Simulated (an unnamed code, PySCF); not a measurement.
# Timings for C3H6OSi: r²SCAN and more

C3H6OSi (SMILES O[SiH]1C=CC1) has 11 atoms, and is taken here as neutral and with spin multiplicity 1. An NMR calculation at the PBE0/pcSseg-1 level (122 basis functions) finished in PySCF.

Neighbour distances include: Si–O 1.63 Å, Si–C 1.89 to 1.93 Å, C–C 1.33 to 1.51 Å, Si–H 1.45 Å. Single points, run with the unnamed code. Hardware for each run: 2 threads of an Intel Xeon at 2.7 GHz.

| Method | Basis | Energy (hartree) | Wall time | Notes |
| --- | --- | --- | --- | --- |
| r²SCAN-D4 | def2-SVP (104 functions) | −482.26938 | 2.1 s | no search from other starts |
| HF | STO-3G (35 functions) | −475.11126 | 0.31 s |  |

No cost ratio is given, since the runs differ in settings.

Another geometry was used too. Neighbour distances include: Si–O 1.63 Å, Si–C 1.89 to 1.93 Å, C–C 1.34 to 1.51 Å, Si–H 1.45 Å. NMR calculation with field gradients, run with PySCF 2.14.0 (with in-house routines). Settings: pcSseg-1 (122 functions); density fitting; PBE0. Result: mean C shielding 71.1 ppm, mean H shielding 27.58 ppm, HOMO–LUMO gap 7.39 eV.

The r²SCAN-D4/def2-SVP run was launched with `dft run input.yaml --threads 2 --pin off --max-ram 4350MiB --events-out events.jsonl --progress --plain --runs-dir runs`.

Each time is the wall time of a single run on a shared host, where other jobs can slow it. The times of the unnamed code are those of a development build of December 2026. Unless noted, its times include a search for a lower state from other starts. The results hold for the settings shown, and need not be converged.
